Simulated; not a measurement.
Timings for AgZn3TlN3: PBE and r²SCAN

The system is a crystal of composition AgZn3TlN3. A run at the r²SCAN level (8 atoms, 6×6×6 k mesh) needed 62 s, on 1 thread of an AMD EPYC 7R43 (Zen 3).

Cell: 8 atoms, space group R3m, edges of 5.217 Å, angles of 98.3°, 17.12 Å³ per atom. Single points with forces and stress, run with an electronic-structure code. Settings: a 6×6×6 k mesh; no spin polarisation. Each run used 1 thread of an AMD EPYC 7R43 (Zen 3).

Method  Basis        Gap (eV)  Pressure (GPa)  Largest force (eV/Å)  Wall time
PBE     PAW, 420 eV  none      0.1             0.053                 25 s
r²SCAN  PAW, 500 eV  none      −3.3            0.220                 62 s

No cost ratio is given, since the runs differ in settings.

The r²SCAN run was launched with:
    dft run input.yaml --threads 1 --pin off --max-ram 2560MiB --backend cpu --events-out ev --progress --plain --runs-dir out

Times are wall-clock times, each measured once on a host shared with other jobs, which makes it rough. The times of the program are those of a development build of December 2026. The results hold for the settings shown, and need not be converged.
